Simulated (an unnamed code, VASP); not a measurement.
# How long does HSE06 take for Mg63Si32?

The system is a supercell of composition Mg63Si32 with a charge of −2 per cell. A run at the HSE06 level (95 atoms, 1×1×1 shifted k mesh) took 37 s in the unnamed code, on one NVIDIA GB200 GPU and 8 threads of an Arm Neoverse V2.

Cell: 95 atoms, edges of 12.649 Å, angles of 90°, 21.31 Å³ per atom. Single point with forces, populations and analysis of states, computed with the unnamed code. Settings: plane waves to 420 eV with PAW; a 1×1×1 shifted k mesh; no spin polarisation; symmetry off. HSE06 took 37 s on one NVIDIA GB200 GPU and 8 threads of an Arm Neoverse V2. Result: gap 1.05 eV, largest force 0.029 eV/Å.

The cell is the same as above. Single point with forces and stress, computed with VASP 6.6.1. Settings: plane waves to 520 eV with PAW (Mg, Si); a 1×1×1 shifted k mesh; no spin polarisation; symmetry off; PBEsol with 1 MPI rank on an Intel Xeon Platinum 8488C (Sapphire Rapids). Result: largest force 0.028 eV/Å.

The HSE06 run was launched with `dft run in.yaml --threads 8 --pin off --max-ram 118750MiB --runs-dir r --events-out ev --progress --plain --backend cuda --devices 0, --max-vram 170GiB`.

Times are wall-clock times, each measured once on a host shared with other jobs, which makes it rough. Other jobs may have used the GPU too. The unnamed code was a development build of December 2026, and later builds may differ in speed. Gaps lie between the cell's highest filled and lowest empty level on the k mesh. Results belong to these settings; their convergence is not shown here.
